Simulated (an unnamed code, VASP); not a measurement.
# How long does HSE06 take for RuS2?

The system is a crystal of composition RuS2. A run at the HSE06 level (12 atoms, 4×4×4 k mesh) finished in 2.0 min in the unnamed code, on one NVIDIA H100 GPU and 2 threads of an AMD EPYC 7R13 (Zen 3).

Cell: 12 atoms, space group Pa-3, edges of 5.632 Å, angles of 90°, 14.89 Å³ per atom. Single points with forces, stress and bands on a path, computed with the unnamed code. Settings: a 4×4×4 k mesh; no spin polarisation. Each one ran with one NVIDIA H100 GPU and 2 threads of an AMD EPYC 7R13 (Zen 3).
- PBE (plane waves to 420 eV with PAW; also fields on a grid): 18 s; gap 0.72 eV, pressure 1.6 GPa, largest force 0.187 eV/Å
- r²SCAN (plane waves to 500 eV with PAW; also fields on a grid): 13 s; gap 0.90 eV, pressure 0.0 GPa, largest force 0.000 eV/Å
- HSE06 (plane waves to 420 eV with PAW): 2.0 min; gap 1.77 eV, pressure −3.5 GPa, largest force 0.408 eV/Å
- PBE0 (plane waves to 420 eV with PAW; also fields on a grid): 1.8 min; gap 2.47 eV, pressure −3.3 GPa, largest force 0.452 eV/Å

No ratio to PBE is drawn for r²SCAN, HSE06 or PBE0, since the runs differ in settings. The gap is 1.05 eV wider with HSE06 than with PBE.

Starting cell: 12 atoms, space group Pa-3, edges of 5.611 Å, angles of 90°, 14.72 Å³ per atom. Relaxations of cell and atoms, computed with VASP 6.6.1. Settings: no spin polarisation.
- PBE (plane waves to 500 eV with PAW (Ru_pv, S); 6×6×6 mesh): relaxed volume 15.00 Å³/atom, gap 0.62 eV
- r²SCAN (plane waves to 600 eV with PAW (Ru_pv, S); 4×4×4 mesh): relaxed volume 14.87 Å³/atom, gap 0.93 eV

The r²SCAN (VASP) run was launched with `mpirun -np 4 vasp_std > vasp.out`.

Times are wall-clock times, each measured once on a shared host, where other jobs can slow it. Other jobs may have used the GPU too. The unnamed code was a development build of December 2026, and later builds may differ in speed. Gaps are read on the k mesh, which can miss the band edges. The results hold for the settings shown, and need not be converged.
